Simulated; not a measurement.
C22H23F9O4S2 at 7 levels of theory: results, times and hardware

C22H23F9O4S2 (SMILES CCCCOc1ccc([S+]2CCCC2)c2ccccc12.O=S(=O)([O-])C(F)(F)C(F)(F)C(F)(F)C(F)(F)F) has 60 atoms, and is taken here as neutral and with spin multiplicity 1. A run at the B2PLYP/def2-SVP level (641 basis functions) took 9.6 s, on one NVIDIA H100 GPU and 2 threads of an AMD EPYC 7R13 (Zen 3), building on an earlier run. Every run below took under a minute.

Neighbour distances include: S–O 1.46 to 1.50 Å, C–S 1.78 to 1.88 Å, C–F 1.33 to 1.36 Å, C–O 1.34 to 1.43 Å. No bond of normal length joins C18H23OS and C4F9O3S, which come within 2.14 Å. Single points, computed with an electronic-structure code. Settings: no search from other starts. Each one ran with one NVIDIA H100 GPU and 2 threads of an AMD EPYC 7R13 (Zen 3).

Method     Basis                     Energy (hartree)  HOMO–LUMO gap (eV)  Dipole (D)  Wall time  Notes
PBE-D4     def2-SVP (641 functions)  −2843.71496       2.40                12.55       8.0 s      density fitting; started from an earlier run; also forces
B97M-V     def2-SVP (641 functions)  −2845.56484       3.02                –           12 s       density fitting; started from an earlier run
r²SCAN-D4  def2-SVP (641 functions)  −2845.16770       2.87                12.99       12 s       density fitting; started from an earlier run; also forces
HF         6-31G (387 functions)     −2834.69066       9.86                –           5.5 s
B3LYP-D4   6-31G (387 functions)     −2847.23525       4.38                –           8.0 s
PBE0-D4    def2-SVP (641 functions)  −2843.83999       4.59                –           8.1 s      density fitting; started from an earlier run
B2PLYP     def2-SVP (641 functions)  −2844.02666       –                   –           9.6 s      45 frozen orbitals; density fitting; started from an earlier run

No ratio to PBE-D4/def2-SVP is drawn for the higher levels, because of different settings or a start from an earlier run.

The B2PLYP/def2-SVP run was launched with:
    dft run in.yaml --threads 2 --pin off --events-out ev --progress --plain --max-ram 20480MiB --backend cuda --devices 0, --max-vram 18GiB

Each time is the wall time of a single run on a shared host, where other jobs can slow it. Other jobs may have used the GPU too. The program was a development build of December 2026, and later builds may differ in speed. The results hold for the settings shown, and need not be converged.
